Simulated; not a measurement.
ScIn2AlSb4 at 2 levels of theory: results, times and hardware

The system is a crystal of composition ScIn2AlSb4. A relaxation of cell and atoms at the r²SCAN level (16 atoms, 4×4×4 k mesh) took 24 min, on 2 threads of an AMD EPYC (Zen 3).

Starting cell: 16 atoms, space group P-42m, edges of 9.157 Å, angles of 89.9°, 120° and 120°, 33.91 Å³ per atom. Relaxation of cell and atoms, run with an electronic-structure code. Settings: plane waves to 500 eV with PAW; a 4×4×4 k mesh; no spin polarisation. r²SCAN took 24 min on 2 threads of an AMD EPYC (Zen 3). Result: relaxed volume 33.88 Å³/atom, gap 1.05 eV.

Starting cell: 16 atoms, space group P-42m, edges of 9.098 Å, angles of 90°, 120° and 120°, 33.30 Å³ per atom. Relaxation of cell and atoms, computed with an electronic-structure code. Settings: plane waves to 420 eV with PAW; a 6×6×6 k mesh; no spin polarisation. PBEsol took 13 min on 2 threads of an Arm Neoverse V2. Result: relaxed volume 33.29 Å³/atom, gap 0.76 eV.

The r²SCAN run was launched with:
    dft run input.yaml --threads 2 --pin off --max-ram 5120MiB --backend cpu --events-out ev --progress --plain --runs-dir out

Times are wall-clock times, each measured once on a shared host, where other jobs can slow it. The program was a development build of December 2026, and later builds may differ in speed. Gaps are read on the k mesh, which can miss the band edges. The results hold for the settings shown, and need not be converged.
